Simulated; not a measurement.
# Timings for Ga3Sb2: PBE, PBE0 and more

Ga3Sb2 has 5 atoms, and is taken here as neutral and with spin multiplicity 2. A run at the PBE0-D4/def2-TZVP level (244 basis functions) took 33 s, on 4 threads of an Arm Neoverse V1. Every run below took under five minutes.

Neighbour distances: Sb–Sb 2.68 Å, Ga–Sb 2.96 to 3.24 Å, Ga–Ga 2.57 Å. Single points, run with an electronic-structure code. Settings: def2-TZVP (244 functions); unrestricted; no search from other starts; core potential. Each one ran with 4 threads of an Arm Neoverse V1.
- PBE-D4 (started from an earlier run): 27 s; energy −6254.31779 hartree
- r²SCAN-D4 (started from an earlier run): 74 s; energy −6255.31884 hartree
- PBE0-D4: 33 s; energy −6254.43270 hartree

No ratio to PBE-D4 is drawn for r²SCAN-D4 or PBE0-D4, because of different settings or a start from an earlier run.

The PBE0-D4 run was launched with `dft run in.yaml --threads 4 --pin off --events-out ev --progress --plain --max-ram 4787MiB`.

Times are wall-clock times, each measured once on a host shared with other jobs, which makes it rough. The program was a development build of December 2026, and later builds may differ in speed. The results hold for the settings shown, and need not be converged.
